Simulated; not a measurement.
# How long does PBE0 take for Cu3F4?

Cu3F4 has 7 atoms, and is taken here as neutral and with spin multiplicity 2. A run at the PBE0-D4/def2-TZVPD level (304 basis functions) finished in 26 s, on 4 threads of an Arm Neoverse V2.

Neighbour distances: Cu–Cu 2.51 Å, Cu–F 1.78 to 1.86 Å. Single points, computed with an electronic-structure code. Settings: def2-TZVPD (304 functions); unrestricted; no search from other starts. Each run used 4 threads of an Arm Neoverse V2.
- PBE-D4 (started from an earlier run): 13 s; energy −5320.18825 hartree
- PBE0-D4: 26 s; energy −5320.13287 hartree

No ratio is drawn from the two times, since the runs differ in settings.

The PBE0-D4 run was launched with `dft run in.yaml --threads 4 --pin off --events-out ev --progress --plain --max-ram 4787MiB`.

Times are wall-clock times, each measured once on a shared host, where other jobs can slow it. The program was a development build of December 2026, and later builds may differ in speed. The results hold for the settings shown, and need not be converged.
